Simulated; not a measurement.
What PBE and CCSD(T) cost for HgI2

HgI2 has 3 atoms, and is taken here with a charge of +1 and with spin multiplicity 4, which need not be its ground state. A run at the CCSD(T)/def2-SVP level (84 basis functions) finished in 22 s, on 4 threads of an Arm Neoverse V1, building on an earlier run.

Neighbour distances: Hg–I 3.07 Å. Single points, run with an electronic-structure code. Settings: unrestricted; no search from other starts; core potential; started from an earlier run. Hardware for each run: 4 threads of an Arm Neoverse V1.

Method     Basis                      Energy (hartree)  Correlation energy (hartree)  Wall time  Notes
LDA        def2-TZVP (143 functions)  −747.52085        –                             2.7 s
PBE-D4     def2-TZVP (143 functions)  −748.60173        –                             11 s
r²SCAN-D4  def2-TZVP (143 functions)  −748.88428        –                             42 s
BHLYP-D4   def2-TZVP (143 functions)  −748.37333        –                             20 s
HSE06-D4   def2-TZVP (143 functions)  −748.60717        –                             11 s
PBE0-D4    def2-TZVP (143 functions)  −748.61024        –                             18 s
B2PLYP     def2-TZVP (143 functions)  −748.05601        –                             51 s       8 frozen orbitals
MP2        def2-TZVP (143 functions)  −746.94680        −1.35860                      4.6 s      8 frozen orbitals
RPA@PBE    def2-TZVP (143 functions)  −747.26125        −1.75617                      54 s       8 frozen orbitals
CCSD(T)    def2-SVP (84 functions)    −746.11880        −0.55752                      22 s       8 frozen orbitals

No ratio to PBE-D4/def2-TZVP is drawn for the higher levels, because of different settings or a start from an earlier run.

The CCSD(T)/def2-SVP run was launched with:
    dft run in.yaml --threads 4 --pin off --events-out ev --progress --plain --max-ram 3916MiB

Each time is the wall time of a single run on a shared host, where other jobs can slow it. The program was a development build of December 2026, and later builds may differ in speed. Results belong to these settings; their convergence is not shown here.
